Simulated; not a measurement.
# What PBEsol and HSE06 cost for Ta7O19F

The system is a supercell of composition Ta7O19F with a charge of −3 per cell. A run at the HSE06 level (27 atoms, 1×1×1 shifted k mesh) needed 77 s, on 8 threads of an Intel Xeon Platinum 8375C (Ice Lake), building on an earlier run. Every run below took under five minutes.

Cell: 27 atoms, edges of 12.505, 6.727 and 13.272 Å, angles of 68.6°, 30.1° and 81.3°, 18.07 Å³ per atom. Single points with forces, run with an electronic-structure code. Settings: a 1×1×1 shifted k mesh; spin-polarised; total moment held.

| Method | Basis | Gap (eV) | Largest force (eV/Å) | Net moment (μB) | Wall time | Hardware | Notes |
| --- | --- | --- | --- | --- | --- | --- | --- |
| PBEsol | PAW (an earlier set), 550 eV | 0.34 | 0.014 | 1.00 | 7.7 s | 1 × NVIDIA H100 + 2 threads, AMD EPYC 7R13 (Zen 3) |  |
| r²SCAN | PAW (an earlier set), 500 eV | 0.77 | 0.586 | 1.00 | 6.3 s | 1 × NVIDIA H100 + 2 threads, AMD EPYC 7R13 (Zen 3) |  |
| HSE06 | PAW (an earlier set), 420 eV | 2.00 | 1.037 | 1.00 | 77 s | 8 threads, Intel Xeon Platinum 8375C (Ice Lake) | started from an earlier run; also populations, field gradients and analysis of states |
| HSE06 | PAW (an earlier set), 420 eV | 2.00 | 1.037 | 1.00 | 46 s | 1 × NVIDIA H100 + 2 threads, AMD EPYC 7R13 (Zen 3) | started from an earlier run; also populations, field gradients and analysis of states |

No ratio to PBEsol is drawn for r²SCAN, HSE06 (CPU) or HSE06 (GPU), since the runs differ in hardware or settings.

The HSE06 (CPU) run was launched with `dft run input.yaml --threads 8 --pin off --max-ram 19783MiB --backend cpu --events-out ev --progress --plain --runs-dir out`.

Each time is the wall time of a single run on a shared host, where other jobs can slow it. Other jobs may have used the GPU too. The times of the program are those of a development build of December 2026. With spin, its times can include a search for a lower state. Gaps lie between the cell's highest filled and lowest empty level on the k mesh. The 1×1×1 mesh is coarse, and a denser one would cost more. The results hold for the settings shown, and need not be converged.
